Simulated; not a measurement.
The cost of calculations on C2H5BrSi

C2H5BrSi (SMILES BrC1C[SiH2]1) has 9 atoms, and is taken here as neutral and with spin multiplicity 1. A run at the CCSD(T)/def2-TZVPP level (222 basis functions) finished in 45 s, on 4 threads of an Intel Xeon Platinum 8581C (Emerald Rapids). Every run below took under a minute.

Neighbour distances include: C–Br 1.92 Å, Si–C 1.85 Å, C–C 1.53 Å, Si–H 1.47 to 1.48 Å. Single points, computed with an electronic-structure code. Hardware for each run: 4 threads of an Intel Xeon Platinum 8581C (Emerald Rapids).

Method     Basis                       Energy (hartree)  Correlation energy (hartree)  HOMO–LUMO gap (eV)  Dipole (D)  Wall time  Notes
LDA        def2-TZVPP (222 functions)  −2937.39612       –                             4.34                –           0.95 s
revPBE-D4  def2-TZVPP (222 functions)  −2942.57975       –                             4.42                –           1.1 s
B97M-V     def2-TZVPP (222 functions)  −2942.32815       –                             4.90                –           3.7 s
r²SCAN-D4  def2-TZVPP (222 functions)  −2942.77231       –                             4.85                2.08        2.2 s      also forces
HSE06-D4   def2-TZVPP (222 functions)  −2942.34352       –                             5.67                –           2.0 s
PBE0-D4    def2-TZVPP (222 functions)  −2942.35099       –                             6.44                –           2.0 s
ωB97X-V    def2-TZVPP (222 functions)  −2942.55819       –                             10.78               –           4.1 s
B2PLYP     def2-TZVPP (222 functions)  −2942.27975       –                             –                   –           2.8 s      16 frozen orbitals
MP2        def2-QZVPP (423 functions)  −2941.12958       −1.08616                      –                   –           14 s       16 frozen orbitals
RPA@PBE    def2-TZVPP (222 functions)  −2941.13382       −1.20237                      –                   –           2.4 s      16 frozen orbitals
CCSD(T)    def2-TZVPP (222 functions)  −2940.78704       −0.80560                      –                   –           45 s       16 frozen orbitals

On like hardware and at like settings, B2PLYP/def2-TZVPP took about 2.7 times as long as revPBE-D4/def2-TZVPP, RPA@PBE/def2-TZVPP about 2.2 times and CCSD(T)/def2-TZVPP about 43 times. No ratio to revPBE-D4/def2-TZVPP is drawn for r²SCAN-D4/def2-TZVPP or MP2/def2-QZVPP, since the runs differ in settings.

The CCSD(T)/def2-TZVPP run was launched with:
    dft run in.yaml --threads 4 --pin off --events-out ev --progress --plain --max-ram 10444MiB

Each time is the wall time of a single run on a host shared with other jobs, which makes it rough. The program was a development build of December 2026, and later builds may differ in speed. Unless noted, its times include a search for a lower state from other starts. Results belong to these settings; their convergence is not shown here.
